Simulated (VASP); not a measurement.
# What RPBE and r²SCAN cost for Pt2Br

The system is a periodic cell of composition Pt2Br. A run at the r²SCAN level (6 atoms, 4×4×4 shifted k mesh) finished in 6.9 min in VASP, with 1 MPI rank on an AMD EPYC (Zen 5). Every run below took under ten minutes.

Cell: 6 atoms, space group P1, edges of 5.480, 5.236 and 5.436 Å, angles of 57.3°, 60.5° and 59.5°, 17.96 Å³ per atom. Single points with forces and stress, computed with VASP 6.6.1. Settings: a 4×4×4 shifted k mesh; no spin polarisation.
- RPBE (plane waves to 500 eV with PAW (Br, Pt); also fields on a grid): 3.4 min with 1 MPI rank on an Intel Xeon Platinum 8481C (Sapphire Rapids); no gap, pressure 16.9 GPa, largest force 2.125 eV/Å
- r²SCAN (plane waves to 550 eV with PAW (Br, Pt)): 6.9 min with 1 MPI rank on an AMD EPYC (Zen 5); no gap, pressure 11.9 GPa, largest force 1.966 eV/Å

No ratio is drawn from the two times, since the runs differ in hardware and settings. The forces show that the atoms are well away from equilibrium. The time of r²SCAN includes a first step with PBE, which took 1.7 min.

Each step of the r²SCAN run was launched with `mpirun -np 1 vasp_std > vasp.out`.

Times are wall-clock times, each measured once on a host shared with other jobs, which makes it rough. The results hold for the settings shown, and need not be converged.
